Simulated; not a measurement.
# SrY2S4: results and run times by method

The system is a crystal of composition SrY2S4. A relaxation of cell and atoms at the r²SCAN+rVV10 level (7 atoms, 6×6×6 k mesh) finished in 93 s, on 4 threads of an Arm Neoverse V1.

Starting cell: 7 atoms, space group I-42m, edges of 8.097 Å, angles of 137.5°, 137.5° and 61.7°, 34.22 Å³ per atom. Relaxation of cell and atoms, run with an electronic-structure code. Settings: plane waves to 500 eV with PAW; a 6×6×6 k mesh; no spin polarisation. r²SCAN+rVV10 took 93 s on 4 threads of an Arm Neoverse V1. Result: relaxed volume 34.61 Å³/atom, gap 3.31 eV.

Starting cell: 7 atoms, space group I-42m, edges of 7.355 Å, angles of 133.7°, 133.7° and 67.5°, 29.18 Å³ per atom. Relaxation of cell and atoms, run with an electronic-structure code. Settings: plane waves to 420 eV with PAW; a 6×6×6 k mesh; no spin polarisation. PBEsol took 28 s on 4 threads of an Arm Neoverse V2. Result: relaxed volume 34.25 Å³/atom, gap 2.93 eV.

The r²SCAN+rVV10 run was launched with `dft run input.yaml --threads 4 --pin off --max-ram 4608MiB --backend cpu --events-out ev --progress --plain --runs-dir out`.

Times are wall-clock times, each measured once on a shared host, where other jobs can slow it. The times of the program are those of a development build of December 2026. Gaps are read on the k mesh, which can miss the band edges. The results hold for the settings shown, and need not be converged.
